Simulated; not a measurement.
# Timings for AlSi48C46: PBEsol and HSE06

The system is a supercell of composition AlSi48C46 with a charge of +1 per cell. A run at the HSE06 level (95 atoms, 1×1×1 shifted k mesh) finished in 39 s, on one NVIDIA H100 GPU and 2 threads of an AMD EPYC 7R13 (Zen 3).

Cell: 95 atoms, edges of 9.234, 10.663 and 10.076 Å, angles of 90°, 10.44 Å³ per atom. Single point with forces, populations and analysis of states, computed with an electronic-structure code. Settings: plane waves to 420 eV with PAW; a 1×1×1 shifted k mesh; no spin polarisation; symmetry off. HSE06 took 39 s on one NVIDIA H100 GPU and 2 threads of an AMD EPYC 7R13 (Zen 3). Result: largest force 0.358 eV/Å.

At one k point in this cell, the results of HSE06 may be off.

Starting cell: 95 atoms, edges of 9.234, 10.663 and 10.076 Å, angles of 90°, 10.44 Å³ per atom. Its atoms' positions may differ from those above. Relaxation of the atoms, computed with an electronic-structure code. Further output: populations. Settings: plane waves to 420 eV with PAW; a 1×1×1 shifted k mesh; no spin polarisation; symmetry off. PBEsol took 13 s on one NVIDIA H100 GPU and 2 threads of an AMD EPYC 7R13 (Zen 3). Result: gap 0.39 eV.

The HSE06 run was launched with `dft run in.yaml --threads 2 --pin off --max-ram 20900MiB --runs-dir r --events-out ev --progress --plain --backend cuda --devices 0, --max-vram 18GiB`.

Times are wall-clock times, each measured once on a host shared with other jobs, which makes it rough. Other jobs may have used the GPU too. The program was a development build of December 2026, and later builds may differ in speed. Gaps lie between the cell's highest filled and lowest empty level on the k mesh. Results belong to these settings; their convergence is not shown here.
